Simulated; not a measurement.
# Hf4H3 at 2 levels of theory: results, times and hardware

The system is a crystal of composition Hf4H3. A run at the r²SCAN level (7 atoms, 8×8×8 k mesh) took 31 s, on 1 thread of an AMD EPYC 9R45 (Zen 5). Every run below took under a minute.

Cell: 7 atoms, space group P-42m, edges of 4.597, 4.597 and 4.690 Å, angles of 90°, 14.16 Å³ per atom. Single points with forces and stress, run with an electronic-structure code. Settings: no spin polarisation. Each run used 1 thread of an AMD EPYC 9R45 (Zen 5).

| Method | Basis | k mesh | Gap (eV) | Pressure (GPa) | Largest force (eV/Å) | Wall time |
| --- | --- | --- | --- | --- | --- | --- |
| PBE | PAW, 420 eV | 6×6×6 | none | 0.0 | 0.016 | 6.4 s |
| r²SCAN | PAW, 500 eV | 8×8×8 | none | −1.5 | 0.046 | 31 s |

No ratio is drawn from the two times, since the runs differ in settings.

The r²SCAN run was launched with `dft run input.yaml --threads 1 --pin off --max-ram 2560MiB --backend cpu --events-out ev --progress --plain --runs-dir out`.

Each time is the wall time of a single run on a shared host, where other jobs can slow it. The times of the program are those of a development build of December 2026. The results hold for the settings shown, and need not be converged.
